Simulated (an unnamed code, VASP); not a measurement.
# Si47C48Sb: results and run times by method

The system is a supercell of composition Si47C48Sb with a charge of +1 per cell. A run at the HSE06 level (96 atoms, 1×1×1 k mesh) took 13 min in VASP, on one NVIDIA H100 GPU and 4 MPI ranks on an AMD EPYC 7R13 (Zen 3).

Cell: 96 atoms, edges of 9.234, 10.663 and 10.076 Å, angles of 90°, 10.33 Å³ per atom. Single points with forces and stress, computed with VASP 6.6.1. Settings: plane waves to 520 eV with PAW (C, Sb, Si); a 1×1×1 k mesh; no spin polarisation.
- PBEsol: 3.9 min with 1 MPI rank on an AMD EPYC 7R13 (Zen 3); largest force 0.292 eV/Å
- HSE06 (PRECFOCK = Fast): 13 min on one NVIDIA H100 GPU and 4 MPI ranks on an AMD EPYC 7R13 (Zen 3); largest force 0.268 eV/Å

No cost ratio is given, since the runs differ in hardware and settings. The time of HSE06 includes a first step with PBE, which took 3.0 min. A busy host probably lengthened the run of HSE06.

The cell is the same as above. Single points with forces and populations, computed with the unnamed code. Settings: no spin polarisation. Each run used one NVIDIA H100 GPU and 4 threads of an AMD EPYC 7R13 (Zen 3).
- PBEsol (plane waves to 420 eV with PAW; 2×2×2 shifted mesh): gap 2.63 eV, largest force 0.035 eV/Å
- r²SCAN (plane waves to 500 eV with PAW; 1×1×1 shifted mesh; symmetry off; also analysis of states): gap 3.20 eV, largest force 0.051 eV/Å

Each step of the HSE06 run was launched with `mpirun -np 4 vasp_gam > vasp.out`.

Each time is the wall time of a single run on a host shared with other jobs, which makes it rough. Other jobs may have used the GPU too. The unnamed code was a development build of December 2026. Gaps lie between the cell's highest filled and lowest empty level on the k mesh. The results hold for the settings shown, and need not be converged.
